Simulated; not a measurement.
# InH2O2F: results and run times by method

InH2O2F has 6 atoms, and is taken here with a charge of +1 and with spin multiplicity 2. A run at the CCSD(T)/def2-SVP level (78 basis functions) needed 1.7 min, on 1 thread of an Intel Xeon Platinum 8259CL (Cascade Lake). Every run below took under five minutes.

Neighbour distances: In–F 1.94 Å, In–O 1.96 to 1.97 Å, O–H 0.96 Å. Single points, computed with an electronic-structure code. Settings: def2-SVP (78 functions); unrestricted; core potential. Hardware for each run: 1 thread of an Intel Xeon Platinum 8259CL (Cascade Lake).

| Method | Energy (hartree) | Correlation energy (hartree) | Wall time | Notes |
| --- | --- | --- | --- | --- |
| BLYP | −441.00713 | – | 32 s |  |
| PBE | −440.82850 | – | 35 s |  |
| r²SCAN | −441.02228 | – | 1.8 min |  |
| HF | −438.99389 | – | 14 s |  |
| HSE06 | −440.78804 | – | 33 s |  |
| PBE0 | −440.79846 | – | 23 s |  |
| ωB97M-V | −440.91429 | – | 3.2 min |  |
| B2PLYP | −440.57093 | – | 35 s | 7 frozen orbitals |
| MP2 | −439.60255 | −0.60866 | 20 s | 7 frozen orbitals |
| RPA@PBE | −439.92584 | −1.06920 | 52 s | 7 frozen orbitals |
| CCSD(T) | −439.63670 | −0.64281 | 1.7 min | 7 frozen orbitals |

No ratio to PBE is drawn for the higher levels, because of different settings or searches for a lower state. MP2 gives 95 % of the correlation energy of CCSD(T).

The CCSD(T) run was launched with `dft run run.yaml --threads 1 --pin off --max-ram 2610MiB --events-out events.jsonl --progress --plain --runs-dir runs`.

Each time is the wall time of a single run on a shared host, where other jobs can slow it. The program was a development build of December 2026, and later builds may differ in speed. Unless noted, its times include a search for a lower state from other starts. The results hold for the settings shown, and need not be converged.
